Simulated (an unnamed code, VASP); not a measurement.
# How long does r²SCAN take for AuAsI6?

The system is a crystal of composition AuAsI6. A relaxation of cell and atoms at the r²SCAN+rVV10 level (8 atoms, 4×4×4 k mesh) finished in 2.7 min in the unnamed code, on 4 threads of an AMD EPYC (Zen 3).

Starting cell: 8 atoms, space group Fm-3m, edges of 7.919 Å, angles of 120°, 120° and 90°, 43.90 Å³ per atom. Relaxation of cell and atoms, computed with the unnamed code. Settings: plane waves to 500 eV with PAW; a 4×4×4 k mesh; no spin polarisation. r²SCAN+rVV10 took 2.7 min on 4 threads of an AMD EPYC (Zen 3). Result: relaxed volume 44.59 Å³/atom, no gap.

Starting cell: 8 atoms, edges of 7.861, 7.897 and 7.945 Å, angles of 59.8°, 60° and 60.4°, 43.67 Å³ per atom. Relaxation of cell and atoms, run with VASP 6.6.1. Settings: plane waves to 500 eV with PAW (As, Au, I); a 4×4×4 k mesh; no spin polarisation; PBEsol. Result: relaxed volume 43.90 Å³/atom, no gap.

The r²SCAN+rVV10 run was launched with `dft run input.yaml --threads 4 --pin off --max-ram 4608MiB --backend cpu --events-out ev --progress --plain --runs-dir out`.

Times are wall-clock times, each measured once on a host shared with other jobs, which makes it rough. The unnamed code was a development build of December 2026, and later builds may differ in speed. Results belong to these settings; their convergence is not shown here.
